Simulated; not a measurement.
# B2H2O2: results and run times by method

B2H2O2 has 6 atoms, and is taken here as neutral and with spin multiplicity 1. A run at the CCSD(T)/def2-TZVPP level (152 basis functions) finished in 21 s, on 2 threads of an Arm Neoverse V2. Every run below took under a minute.

Neighbour distances: O–O 1.37 Å, B–O 1.40 Å, B–B 1.59 Å, B–H 1.18 Å. Single points, run with an electronic-structure code. Settings: def2-TZVPP (152 functions). Each run used 2 threads of an Arm Neoverse V2.
- PBE-D4: 1.2 s; energy −201.02929 hartree
- r²SCAN-D4: 2.5 s; energy −201.14827 hartree
- B3LYP-D4: 1.6 s; energy −201.26919 hartree
- PBE0-D4: 1.5 s; energy −201.02059 hartree, HOMO–LUMO gap 4.88 eV
- ωB97M-V: 5.5 s; energy −201.18435 hartree
- CCSD(T) (4 frozen orbitals): 21 s; energy −200.85062 hartree, correlation energy −0.70208 hartree

With matching settings and hardware, r²SCAN-D4 took about 2.1 times as long as PBE-D4, ωB97M-V about 4.8 times and CCSD(T) about 18 times.

The CCSD(T) run was launched with `dft run in.yaml --threads 2 --pin off --events-out ev --progress --plain --max-ram 4352MiB`.

Times are wall-clock times, each measured once on a host shared with other jobs, which makes it rough. The times of the program are those of a development build of December 2026. Unless noted, its times include a search for a lower state from other starts. Results belong to these settings; their convergence is not shown here.
